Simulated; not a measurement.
Timings for B3N3H6: PBE, MP2 and more

B3N3H6 has 12 atoms, and is taken here with a charge of −1 and with spin multiplicity 2. A run at the MP2/def2-SVP level (114 basis functions) finished in 1.6 s, on 1 thread of an AMD EPYC 9R45 (Zen 5).

Neighbour distances: B–N 1.40 to 1.51 Å, N–H 1.01 Å, B–H 1.23 to 1.24 Å. Single points, computed with an electronic-structure code. Settings: def2-SVP (114 functions); unrestricted. Each run used 1 thread of an AMD EPYC 9R45 (Zen 5).

Method   Energy (hartree)  Correlation energy (hartree)  Wall time  Notes
PBE      −242.09132        –                             3.3 s
r²SCAN   −242.27543        –                             5.4 s
HF       −240.87601        –                             1.4 s
B3LYP    −242.43060        –                             3.6 s
PBE0-D4  −242.13263        –                             3.6 s
ωB97M-V  −242.31050        –                             12 s
MP2      −241.63112        −0.75511                      1.6 s      6 frozen orbitals

No ratio to PBE is drawn for the higher levels, because of searches for a lower state.

The MP2 run was launched with:
    dft run molecule.yaml --threads 1 --pin off --max-ram 3480MiB --events-out events.jsonl --progress --plain --runs-dir runs

Each time is the wall time of a single run on a host shared with other jobs, which makes it rough. The times of the program are those of a development build of December 2026. Unless noted, its times include a search for a lower state from other starts. The results hold for the settings shown, and need not be converged.
